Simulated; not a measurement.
# How long does r²SCAN take for CH4F3NSn?

CH4F3NSn (SMILES FC(F)(F)[NH][SnH3]) has 10 atoms, and is taken here as neutral and with spin multiplicity 1. A run at the r²SCAN-D4/def2-SVP level (116 basis functions) finished in 2.3 s, on 2 threads of an Arm Neoverse V2. Every run below took under ten seconds.

Neighbour distances include: Sn–N 2.03 Å, C–F 1.34 to 1.37 Å, C–N 1.36 Å, Sn–H 1.65 to 1.66 Å. Single points, computed with an electronic-structure code. Each run used 2 threads of an Arm Neoverse V2.
- r²SCAN-D4 (def2-SVP, 116 functions; no search from other starts; core potential): 2.3 s; energy −608.68207 hartree, HOMO–LUMO gap 6.12 eV
- HF (STO-3G, 56 functions): 0.44 s; energy −6350.92280 hartree

No ratio is drawn from the two times, since the runs differ in settings.

The r²SCAN-D4/def2-SVP run was launched with `dft run input.yaml --threads 2 --pin off --max-ram 5220MiB --events-out events.jsonl --progress --plain --runs-dir runs`.

Times are wall-clock times, each measured once on a shared host, where other jobs can slow it. The program was a development build of December 2026, and later builds may differ in speed. Unless noted, its times include a search for a lower state from other starts. Results belong to these settings; their convergence is not shown here.
